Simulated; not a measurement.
# What PBE and HSE06 cost for Sn16SbSe15

The system is a supercell of composition Sn16SbSe15. A run at the HSE06 level (32 atoms, 1×1×1 shifted k mesh) needed 69 s, on one NVIDIA H100 GPU and 2 threads of an AMD EPYC 7R13 (Zen 3), building on an earlier run.

Cell: 32 atoms, edges of 11.812, 8.416 and 9.117 Å, angles of 90°, 28.32 Å³ per atom. Single points with forces, computed with an electronic-structure code. Settings: a 1×1×1 shifted k mesh; spin-polarised; total moment held. Hardware for each run: one NVIDIA H100 GPU and 2 threads of an AMD EPYC 7R13 (Zen 3).
- PBE (plane waves to 550 eV with PAW (an earlier set)): 8.4 s; gap 0.22 eV, largest force 0.031 eV/Å, net moment 1.00 μB
- r²SCAN (plane waves to 500 eV with PAW (an earlier set)): 8.4 s; gap 0.40 eV, largest force 0.263 eV/Å, net moment 1.00 μB
- HSE06 (plane waves to 420 eV with PAW (an earlier set); started from an earlier run; also populations, field gradients and analysis of states): 69 s; largest force 0.258 eV/Å

No ratio to PBE is drawn for r²SCAN or HSE06, since the runs differ in settings. At one k point in this cell, the results of HSE06 may be off.

Times are wall-clock times, each measured once on a host shared with other jobs, which makes it rough. Other jobs may have used the GPU too. The times of the program are those of a development build of December 2026. With spin, its times can include a search for a lower state. Gaps lie between the cell's highest filled and lowest empty level on the k mesh. The 1×1×1 mesh is coarse, and a denser one would cost more. The results hold for the settings shown, and need not be converged.
